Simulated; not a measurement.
Timings for AlS: PBE, CCSD(T) and more

AlS has 2 atoms, and is taken here as neutral and with spin multiplicity 6, which need not be its ground state. A run at the CCSD(T)/def2-QZVPP level (140 basis functions) needed 13 s, on 4 threads of an Arm Neoverse V1.

Neighbour distances: Al–S 2.24 Å. Single points, run with an electronic-structure code.

Method         Basis                       Energy (hartree)  Correlation energy (hartree)  Dipole (D)  Wall time  Hardware                                               Notes
PBE            6-31G (26 functions)        −639.98699        –                             –           0.51 s     1 thread, Intel Xeon Platinum 8488C (Sapphire Rapids)  unrestricted
r²SCAN         6-31G (26 functions)        −640.25067        –                             4.24        1.2 s      1 thread, Intel Xeon Platinum 8488C (Sapphire Rapids)  unrestricted; also forces
HF             6-31G (26 functions)        −639.22051        –                             –           0.24 s     1 thread, Intel Xeon Platinum 8488C (Sapphire Rapids)  unrestricted
B3LYP          6-31G (26 functions)        −640.32536        –                             –           0.48 s     1 thread, Intel Xeon Platinum 8488C (Sapphire Rapids)  unrestricted
BHLYP          6-31G (26 functions)        −640.30067        –                             –           0.51 s     1 thread, Intel Xeon Platinum 8488C (Sapphire Rapids)  unrestricted
ωB97X-V        6-31G (26 functions)        −640.17941        –                             –           1.9 s      1 thread, Intel Xeon Platinum 8488C (Sapphire Rapids)  unrestricted
B2PLYP         6-31G (26 functions)        −640.01330        –                             –           0.57 s     1 thread, Intel Xeon Platinum 8488C (Sapphire Rapids)  10 frozen orbitals; unrestricted
MP2            6-31G (26 functions)        −639.24434        −0.02384                      –           0.39 s     1 thread, Intel Xeon Platinum 8488C (Sapphire Rapids)  10 frozen orbitals; unrestricted; also forces
RPA@PBE        6-31G (26 functions)        −639.28646        −0.07582                      –           1.0 s      1 thread, Intel Xeon Platinum 8488C (Sapphire Rapids)  10 frozen orbitals; unrestricted
MRCISD+Q(5,7)  6-31G (26 functions)        −639.25335        –                             –           2.4 s      1 thread, Intel Xeon Platinum 8488C (Sapphire Rapids)  frozen core; restricted open-shell
CCSD(T)        6-31G (26 functions)        −639.25341        −0.03290                      –           0.84 s     1 thread, Intel Xeon Platinum 8488C (Sapphire Rapids)  10 frozen orbitals; unrestricted; also forces
CCSD(T)        def2-QZVPP (140 functions)  −639.49766        −0.18776                      –           13 s       4 threads, Arm Neoverse V1                             10 frozen orbitals; unrestricted
CCSDT          STO-3G (18 functions)       −631.85008        −0.00522                      –           0.48 s     1 thread, Intel Xeon Platinum 8488C (Sapphire Rapids)  10 frozen orbitals; restricted open-shell; no search from other starts; also forces
CCSDT(Q)       6-31G (26 functions)        −639.25357        −0.03305                      –           2.2 s      1 thread, Intel Xeon Platinum 8488C (Sapphire Rapids)  10 frozen orbitals; unrestricted
CCSDTQ         6-31G (26 functions)        −639.25357        −0.03305                      –           19 s       1 thread, Intel Xeon Platinum 8488C (Sapphire Rapids)  10 frozen orbitals; unrestricted
full CI        6-31G (26 functions)        −639.25354        –                             –           4.7 s      1 thread, Intel Xeon Platinum 8488C (Sapphire Rapids)  10 frozen orbitals; restricted open-shell

No ratio to PBE/6-31G is drawn for the higher levels, because of different hardware or settings or searches for a lower state. CCSDTQ/6-31G lies 0.16 millihartree below CCSD(T)/6-31G.

The CCSD(T)/def2-QZVPP run was launched with:
    dft run in.yaml --threads 4 --pin off --events-out ev --progress --plain --max-ram 9574MiB

Times are wall-clock times, each measured once on a shared host, where other jobs can slow it. The times of the program are those of a development build of December 2026. Unless noted, its times include a search for a lower state from other starts. Results belong to these settings; their convergence is not shown here.
